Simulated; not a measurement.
# How long does MP2 take for C8H15ClO2?

C8H15ClO2 (SMILES CC(C)CCOC(=O)CCCl) has 26 atoms, and is taken here as neutral and with spin multiplicity 1. A run at the MP2/cc-pVTZ level (534 basis functions) took 48 s, on 4 threads of an Arm Neoverse V1. Every run below took under five minutes.

Neighbour distances: C–Cl 1.80 Å, C–O 1.21 to 1.45 Å, C–C 1.51 to 1.53 Å, C–H 1.09 to 1.10 Å. Single points, run with an electronic-structure code. Each run used 4 threads of an Arm Neoverse V1.

| Method | Basis | Energy (hartree) | Dipole (D) | Wall time | Notes |
| --- | --- | --- | --- | --- | --- |
| PBE-D4 | def2-TZVPP | −923.99669 | 2.56 | 16 s | also forces |
| r²SCAN-D4 | def2-TZVPP | −924.46474 | 2.67 | 29 s | also forces |
| B3LYP-D4 | def2-TZVPP | −924.81511 | 2.60 | 32 s | also forces |
| PBE0-D4 | def2-TZVPP | −924.07848 | 2.61 | 32 s | also forces |
| ωB97M-V | def2-TZVPP | −924.52730 | 2.56 | 73 s | also forces |
| B2PLYP | def2-TZVPP | −924.22965 | – | 64 s |  |
| MP2 | cc-pVTZ (534 functions) | −923.14235 | – | 48 s |  |

At the same numerical settings on the same kind of machine, r²SCAN-D4/def2-TZVPP took about 1.8 times as long as PBE-D4/def2-TZVPP, and ωB97M-V/def2-TZVPP about 4.6 times. No ratio to PBE-D4/def2-TZVPP is drawn for B2PLYP/def2-TZVPP or MP2/cc-pVTZ, since the runs differ in settings.

The MP2/cc-pVTZ run was launched with `dft run input.yaml --threads 4 --pin off --max-ram 11264MiB --backend cpu --events-out ev --progress --plain --runs-dir out`.

Times are wall-clock times, each measured once on a shared host, where other jobs can slow it. The program was a development build of December 2026, and later builds may differ in speed. Unless noted, its times include a search for a lower state from other starts. The results hold for the settings shown, and need not be converged.
